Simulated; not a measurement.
# Timings for C5H7: HF and r²SCAN

C5H7 (SMILES CC#C[CH]C) has 12 atoms, and is taken here as neutral and with spin multiplicity 2. A run at the r²SCAN-D4/def2-SVP level (105 basis functions) needed 4.2 s, on 2 threads of an AMD EPYC 7R43 (Zen 3). Every run below took under ten seconds.

Neighbour distances: C–C 1.22 to 1.49 Å, C–H 1.08 to 1.09 Å. Single points, computed with an electronic-structure code. Settings: unrestricted. Each one ran with 2 threads of an AMD EPYC 7R43 (Zen 3).
- r²SCAN-D4 (def2-SVP, 105 functions; no search from other starts): 4.2 s; energy −194.37845 hartree
- HF (STO-3G, 32 functions): 0.28 s; energy −190.99842 hartree

No cost ratio is given, since the runs differ in settings. ⟨S²⟩ of the unrestricted determinant reaches 1.10, against 0.75 for a pure spin state.

The r²SCAN-D4/def2-SVP run was launched with `dft run input.yaml --threads 2 --pin off --max-ram 4350MiB --events-out events.jsonl --progress --plain --runs-dir runs`.

Times are wall-clock times, each measured once on a host shared with other jobs, which makes it rough. The program was a development build of December 2026, and later builds may differ in speed. Unless noted, its times include a search for a lower state from other starts. The results hold for the settings shown, and need not be converged.
